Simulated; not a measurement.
# The cost of calculations on Zr3O6

Zr3O6 has 9 atoms, and is taken here as neutral and with spin multiplicity 1. A run at the PBE0-D4/def2-TZVPD level (360 basis functions) finished in 13 s, on 4 threads of an Intel Xeon Platinum 8259CL (Cascade Lake). Every run below took under a minute.

Neighbour distances: Zr–Zr 3.49 Å, Zr–O 1.80 to 2.00 Å. Single points, run with an electronic-structure code. Settings: def2-TZVPD (360 functions); no search from other starts; core potential. Hardware for each run: 4 threads of an Intel Xeon Platinum 8259CL (Cascade Lake).

| Method | Energy (hartree) | HOMO–LUMO gap (eV) | Wall time | Notes |
| --- | --- | --- | --- | --- |
| PBE-D4 | −592.79337 | 1.60 | 6.5 s | started from an earlier run |
| r²SCAN-D4 | −593.04319 | 2.09 | 11 s | started from an earlier run |
| PBE0-D4 | −592.64796 | 3.62 | 13 s |  |

No ratio to PBE-D4 is drawn for r²SCAN-D4 or PBE0-D4, because of different settings or a start from an earlier run.

The PBE0-D4 run was launched with `dft run in.yaml --threads 4 --pin off --events-out ev --progress --plain --max-ram 6963MiB`.

Each time is the wall time of a single run on a host shared with other jobs, which makes it rough. The times of the program are those of a development build of December 2026. The results hold for the settings shown, and need not be converged.
